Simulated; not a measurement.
# Timings for Ga3Sb3H6Cl6: PBE and r²SCAN

Ga3Sb3H6Cl6 has 18 atoms, and is taken here as neutral and with spin multiplicity 3, which need not be its ground state. A run at the r²SCAN-D4/def2-SVP level (312 basis functions) finished in 80 s, on 4 threads of an Arm Neoverse V1, building on an earlier run. Every run below took under five minutes.

Neighbour distances: Ga–Sb 2.62 to 2.78 Å, Ga–Cl 2.15 to 2.20 Å, Sb–H 1.70 to 1.79 Å, Ga–H 1.87 to 1.88 Å. Single points, run with an electronic-structure code. Settings: def2-SVP (312 functions); unrestricted; no search from other starts; core potential. Each one ran with 4 threads of an Arm Neoverse V1.

| Method | Energy (hartree) | Wall time | Notes |
| --- | --- | --- | --- |
| PBE-D4 | −9256.81354 | 38 s |  |
| r²SCAN-D4 | −9258.91595 | 80 s | started from an earlier run |

No cost ratio is given, since the runs differ in settings.

The r²SCAN-D4 run was launched with `dft run in.yaml --threads 4 --pin off --events-out ev --progress --plain --max-ram 6963MiB`.

Each time is the wall time of a single run on a shared host, where other jobs can slow it. The times of the program are those of a development build of December 2026. Results belong to these settings; their convergence is not shown here.
